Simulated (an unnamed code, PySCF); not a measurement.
# C5H7N at 9 levels of theory: results, times and hardware

C5H7N has 13 atoms, and is taken here with a charge of +1 and with spin multiplicity 2. A run at the CCSD(T)/cc-pVDZ level (119 basis functions) finished in 6.6 min in the unnamed code, on 1 thread of an Arm Neoverse V2.

Neighbour distances: C–N 1.36 to 1.37 Å, C–C 1.37 to 1.49 Å, N–H 1.00 Å, C–H 1.08 to 1.09 Å. Single points, computed with the unnamed code. Settings: unrestricted. Hardware for each run: 1 thread of an Arm Neoverse V2.

| Method | Basis | Energy (hartree) | Correlation energy (hartree) | Wall time | Notes |
| --- | --- | --- | --- | --- | --- |
| BLYP | cc-pVDZ (119 functions) | −249.09277 | – | 19 s |  |
| PBE | cc-pVDZ (119 functions) | −248.88809 | – | 18 s |  |
| r²SCAN | cc-pVDZ (119 functions) | −249.07027 | – | 37 s |  |
| HF | cc-pVDZ (119 functions) | −247.62776 | – | 18 s |  |
| B3LYP | 6-31G* (104 functions) | −249.19967 | – | 23 s |  |
| MP2 | cc-pVDZ (119 functions) | −248.41098 | −0.78322 | 17 s | 6 frozen orbitals |
| CCSD(T) | cc-pVDZ (119 functions) | −248.49787 | −0.87010 | 6.6 min | 6 frozen orbitals |

No ratio to PBE/cc-pVDZ is drawn for the higher levels, because of different settings or searches for a lower state. MP2/cc-pVDZ gives 90 % of the correlation energy of CCSD(T)/cc-pVDZ.

Another geometry was used too. Neighbour distances: C–N 1.36 Å, C–C 1.37 to 1.49 Å, N–H 1.01 Å, C–H 1.07 to 1.09 Å. Single points, computed with PySCF 2.14.0. Settings: cc-pVDZ (119 functions); unrestricted. Each one ran with 1 thread of an Arm Neoverse V2.

| Method | Energy (hartree) | Notes |
| --- | --- | --- |
| PBE | −248.88680 |  |
| r²SCAN | −249.06947 |  |
| PBE0 | −248.91961 |  |
| B2PLYP | −248.93599 | 6 frozen orbitals |

The CCSD(T)/cc-pVDZ run was launched with `dft run run.yaml --threads 1 --pin off --max-ram 3480MiB --events-out events.jsonl --progress --plain --runs-dir runs`.

Each time is the wall time of a single run on a host shared with other jobs, which makes it rough. The unnamed code was a development build of December 2026, and later builds may differ in speed. Unless noted, its times include a search for a lower state from other starts. The results hold for the settings shown, and need not be converged.
